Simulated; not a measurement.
# The cost of calculations on CHGeI

CHGeI (SMILES [CH]#[Ge][I]) has 4 atoms, and is taken here as neutral and with spin multiplicity 1. A run at the CCSD(T)/def2-TZVPP level (143 basis functions) took 95 s, on 1 thread of an Arm Neoverse V1. Every run below took under five minutes.

Neighbour distances: Ge–I 2.54 Å, Ge–C 1.75 Å, C–H 1.10 Å. Single points, computed with an electronic-structure code. Settings: core potential. Hardware for each run: 1 thread of an Arm Neoverse V1.
- PBE0 (def2-TZVPD, 159 functions; also forces): 7.8 s; energy −2413.03280 hartree, HOMO–LUMO gap 2.81 eV, dipole 0.62 D
- CCSD(T) (def2-TZVPP, 143 functions; 14 frozen orbitals): 95 s; energy −2411.28579 hartree, correlation energy −0.90545 hartree

No ratio is drawn from the two times, since the runs differ in settings.

Another geometry was used too. Neighbour distances: Ge–I 2.52 Å, Ge–C 1.77 Å, C–H 1.08 Å. Single point, run with an electronic-structure code. Settings: def2-SVP (77 functions); no search from other starts; core potential. r²SCAN-D4 took 2.2 s on 1 thread of an Arm Neoverse V1. Result: energy −2413.10367 hartree.

The CCSD(T)/def2-TZVPP run was launched with `dft run input.yaml --threads 1 --pin off --max-ram 2610MiB --events-out events.jsonl --progress --plain --runs-dir runs`.

Times are wall-clock times, each measured once on a host shared with other jobs, which makes it rough. The times of the program are those of a development build of December 2026. Unless noted, its times include a search for a lower state from other starts. Results belong to these settings; their convergence is not shown here.
